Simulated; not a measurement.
# Timings for WH5OClF2: PBE and B3LYP

WH5OClF2 has 10 atoms, and is taken here as neutral and with spin multiplicity 1. A geometry optimisation at the B3LYP-D4/def2-SVP level (117 basis functions) finished in 53 s, on 2 threads of an Arm Neoverse V1. Every run below took under a minute.

Neighbour distances at the start: W–Cl 2.35 Å, W–F 1.84 to 1.88 Å, W–H 1.68 to 1.70 Å, O–H 0.97 to 0.99 Å. No bond of normal length joins WH3ClF2 and H2O, which come within 2.12 Å. Geometry optimisation, run with an electronic-structure code. Settings: def2-SVP (117 functions); core potential. B3LYP-D4 took 53 s on 2 threads of an Arm Neoverse V1. Result: energy −804.99232 hartree, dipole 2.74 D.

Neighbour distances at the start: W–Cl 2.31 Å, W–F 1.88 Å, W–H 1.68 to 1.69 Å, O–H 0.98 to 0.99 Å. No bond of normal length joins WH3ClF2 and H2O, which come within 2.12 Å. Geometry optimisation, run with an electronic-structure code. Settings: def2-SVP (117 functions); core potential. PBE took 24 s on 4 threads of an Arm Neoverse V2. Result: energy −804.52909 hartree, dipole 5.00 D.

The B3LYP-D4 run was launched with `dft run input.yaml --threads 2 --pin off --max-ram 3072MiB --backend cpu --events-out ev --progress --plain --runs-dir out`.

Times are wall-clock times, each measured once on a shared host, where other jobs can slow it. The times of the program are those of a development build of December 2026. Unless noted, its times include a search for a lower state from other starts. The results hold for the settings shown, and need not be converged.
